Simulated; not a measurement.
# Timings for Hf3TiO8: PBE, HSE06 and more

The system is a periodic cell of composition Hf3TiO8. A run at the HSE06 level (12 atoms, 4×4×4 k mesh) finished in 64 s, on 8 threads of an Intel Xeon 6975P-C (Granite Rapids). Every run below took under five minutes.

Cell: 12 atoms, space group P1, edges of 5.030, 5.098 and 5.237 Å, angles of 90.7°, 99.5° and 90.6°, 11.04 Å³ per atom. Single points with forces and stress, computed with an electronic-structure code. Settings: no spin polarisation.

| Method | Basis | k mesh | Gap (eV) | Pressure (GPa) | Largest force (eV/Å) | Wall time | Hardware |
| --- | --- | --- | --- | --- | --- | --- | --- |
| PBEsol | PAW (an earlier set), 420 eV | 4×4×4 | 2.97 | 0.0 | 0.001 | 18 s | 3 threads, Intel Xeon at 2.3 GHz |
| r²SCAN | PAW (an earlier set), 500 eV | 6×6×6 | 3.38 | 2.0 | 0.102 | 33 s | 8 threads, Intel Xeon Platinum 8375C (Ice Lake) |
| HSE06 | PAW (an earlier set), 420 eV | 4×4×4 | 4.62 | 1.4 | 0.317 | 64 s | 8 threads, Intel Xeon 6975P-C (Granite Rapids) |

No ratio to PBEsol is drawn for r²SCAN or HSE06, since the runs differ in hardware and settings. From PBEsol to HSE06 the gap goes from 2.97 to 4.62 eV.

Starting cell: 12 atoms, space group P1, edges of 5.094, 5.151 and 5.276 Å, angles of 90°, 99.6° and 90°, 11.38 Å³ per atom. Relaxations of cell and atoms, run with an electronic-structure code. Settings: a 4×4×4 k mesh; no spin polarisation.

| Method | Basis | Relaxed volume (Å³/atom) | Gap (eV) | Wall time | Hardware |
| --- | --- | --- | --- | --- | --- |
| PBE | PAW (an earlier set), 420 eV | 11.52 | 3.12 | 36 s | 8 threads, Intel Xeon 6975P-C (Granite Rapids) |
| r²SCAN | PAW (an earlier set), 500 eV | 11.23 | 3.56 | 2.7 min | 8 threads, Intel Xeon Platinum 8259CL (Cascade Lake) |

No ratio is drawn from the two times, since the runs differ in hardware and settings.

The HSE06 run was launched with `dft run input.yaml --threads 8 --pin off --max-ram 22528MiB --backend cpu --events-out ev --progress --plain --runs-dir out`.

Each time is the wall time of a single run on a host shared with other jobs, which makes it rough. The program was a development build of December 2026, and later builds may differ in speed. Gaps are read on the k mesh, which can miss the band edges. The results hold for the settings shown, and need not be converged.
